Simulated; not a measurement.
# Mg31SbO32 at 2 levels of theory: results, times and hardware

The system is a supercell of composition Mg31SbO32 with a charge of +3 per cell. A run at the HSE06 level (64 atoms, 1×1×1 shifted k mesh) took 10 s, on one NVIDIA GB200 GPU and 8 threads of an Arm Neoverse V2.

Cell: 64 atoms, edges of 8.429 Å, angles of 90°, 9.36 Å³ per atom. Single point with forces, populations and analysis of states, run with an electronic-structure code. Settings: plane waves to 420 eV with PAW; a 1×1×1 shifted k mesh; no spin polarisation; symmetry off. HSE06 took 10 s on one NVIDIA GB200 GPU and 8 threads of an Arm Neoverse V2. Result: gap 5.39 eV, largest force 0.400 eV/Å.

Starting cell: 64 atoms, edges of 8.429 Å, angles of 90°, 9.36 Å³ per atom. Its atoms' positions may differ from those above. Relaxation of the atoms, computed with an electronic-structure code. Further output: populations. Settings: plane waves to 420 eV with PAW; a 1×1×1 shifted k mesh; no spin polarisation; symmetry off. PBEsol took 3.7 s on one NVIDIA GB200 GPU and 8 threads of an Arm Neoverse V2. Result: gap 3.62 eV.

The HSE06 run was launched with `dft run in.yaml --threads 8 --pin off --max-ram 118750MiB --runs-dir r --events-out ev --progress --plain --backend cuda --devices 0, --max-vram 170GiB`.

Times are wall-clock times, each measured once on a host shared with other jobs, which makes it rough. Other jobs may have used the GPU too. The times of the program are those of a development build of December 2026. Gaps lie between the cell's highest filled and lowest empty level on the k mesh. The 1×1×1 mesh is coarse, and a denser one would cost more. The results hold for the settings shown, and need not be converged.
